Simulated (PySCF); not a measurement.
# How long does B3LYP take for C5H11FOSSi?

C5H11FOSSi (SMILES O=S1CCCC(F)C1[SiH3]) has 20 atoms, and is taken here as neutral and with spin multiplicity 1. A run at the B3LYP/def2-SVP level (189 basis functions) needed 17 s in PySCF, on 1 thread of an Arm Neoverse V1. Every run below took under a minute.

Neighbour distances include: S–O 1.46 Å, C–S 1.84 to 1.86 Å, Si–C 1.91 Å, C–F 1.39 Å. Single points, computed with PySCF 2.14.0 (with in-house routines). Settings: density fitting. Each run used 1 thread of an Arm Neoverse V1.
- B3LYP (def2-SVP, 189 functions): 17 s; energy −1059.38651 hartree, HOMO–LUMO gap 6.89 eV, dipole 3.24 D
- LC-ωPBE (cc-pVDZ, 189 functions): 43 s; energy −1059.42873 hartree, HOMO–LUMO gap 12.18 eV, dipole 3.33 D

No ratio is drawn from the two times, since the runs differ in settings.

Times are wall-clock times, each measured once on a host shared with other jobs, which makes it rough. The results hold for the settings shown, and need not be converged.
